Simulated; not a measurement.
# The cost of calculations on RbTe

The system is a crystal of composition RbTe. A relaxation of cell and atoms at the r²SCAN level (2 atoms, 18×18×18 k mesh) needed 7.4 min, on 1 thread of a virtual AMD Turin (Zen 5). Every run below took under ten minutes.

Starting cell: 2 atoms, space group R-3m, edges of 6.543 Å, angles of 34.3°, 39.73 Å³ per atom. Relaxations of cell and atoms, computed with an electronic-structure code. Settings: an 18×18×18 k mesh; no spin polarisation.

| Method | Basis | Relaxed volume (Å³/atom) | Gap (eV) | Wall time | Hardware |
| --- | --- | --- | --- | --- | --- |
| PBE | PAW, 420 eV | 42.09 | none | 4.4 min | 1 thread, Arm Neoverse V1 |
| r²SCAN | PAW, 500 eV | 41.39 | none | 7.4 min | 1 thread, virtual AMD Turin (Zen 5) |

No cost ratio is given, since the runs differ in hardware and settings.

The r²SCAN run was launched with `dft run input.yaml --threads 1 --pin off --max-ram 3072MiB --backend cpu --events-out ev --progress --plain --runs-dir out`.

Each time is the wall time of a single run on a shared host, where other jobs can slow it. The times of the program are those of a development build of December 2026. Results belong to these settings; their convergence is not shown here.
